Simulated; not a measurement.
# What LDA and CCSD(T) cost for C2H7GaSi

C2H7GaSi (SMILES [GaH2][CH]1C[SiH2]1) has 11 atoms, and is taken here as neutral and with spin multiplicity 1. A run at the CCSD(T)/def2-TZVPP level (250 basis functions) took 2.5 min, on 4 threads of an Arm Neoverse V1.

Neighbour distances include: Ga–C 1.93 Å, Si–C 1.84 to 1.88 Å, C–C 1.54 Å, Ga–H 1.57 Å. Single points, computed with an electronic-structure code. Each run used 4 threads of an Arm Neoverse V1.

| Method | Basis | Energy (hartree) | Correlation energy (hartree) | HOMO–LUMO gap (eV) | Dipole (D) | Wall time | Notes |
| --- | --- | --- | --- | --- | --- | --- | --- |
| LDA | def2-TZVPP (250 functions) | −2289.79269 | – | 3.72 | – | 1.5 s |  |
| revPBE-D4 | def2-TZVPP (250 functions) | −2294.55225 | – | 3.88 | – | 2.4 s |  |
| B97M-V | def2-TZVPP (250 functions) | −2294.31681 | – | 4.09 | – | 12 s |  |
| r²SCAN-D4 | def2-TZVPP (250 functions) | −2294.66625 | – | 4.26 | 1.20 | 6.0 s | also forces |
| HSE06-D4 | def2-TZVPP (250 functions) | −2294.26989 | – | 4.85 | – | 4.0 s |  |
| LC-ωPBE | def2-TZVPP (250 functions) | −2294.36008 | – | 10.16 | – | 3.1 s |  |
| PBE0-D4 | def2-TZVPP (250 functions) | −2294.28293 | – | 5.60 | – | 3.7 s |  |
| B2PLYP | def2-TZVPP (250 functions) | −2294.18338 | – | – | – | 6.5 s | 16 frozen orbitals |
| MP2 | def2-QZVPP (483 functions) | −2292.99989 | −0.98016 | – | – | 28 s | 16 frozen orbitals |
| RPA@PBE | def2-TZVPP (250 functions) | −2293.08741 | −1.18540 | – | – | 5.5 s | 16 frozen orbitals |
| CCSD(T) | def2-TZVPP (250 functions) | −2292.73687 | −0.77031 | – | – | 2.5 min | 16 frozen orbitals |

At the same numerical settings on the same kind of machine, B2PLYP/def2-TZVPP took about 4.3 times as long as LDA/def2-TZVPP, RPA@PBE/def2-TZVPP about 3.7 times and CCSD(T)/def2-TZVPP about 100 times. No ratio to LDA/def2-TZVPP is drawn for r²SCAN-D4/def2-TZVPP or MP2/def2-QZVPP, since the runs differ in settings.

The CCSD(T)/def2-TZVPP run was launched with `dft run in.yaml --threads 4 --pin off --events-out ev --progress --plain --max-ram 10444MiB`.

Times are wall-clock times, each measured once on a shared host, where other jobs can slow it. The program was a development build of December 2026, and later builds may differ in speed. Unless noted, its times include a search for a lower state from other starts. Results belong to these settings; their convergence is not shown here.
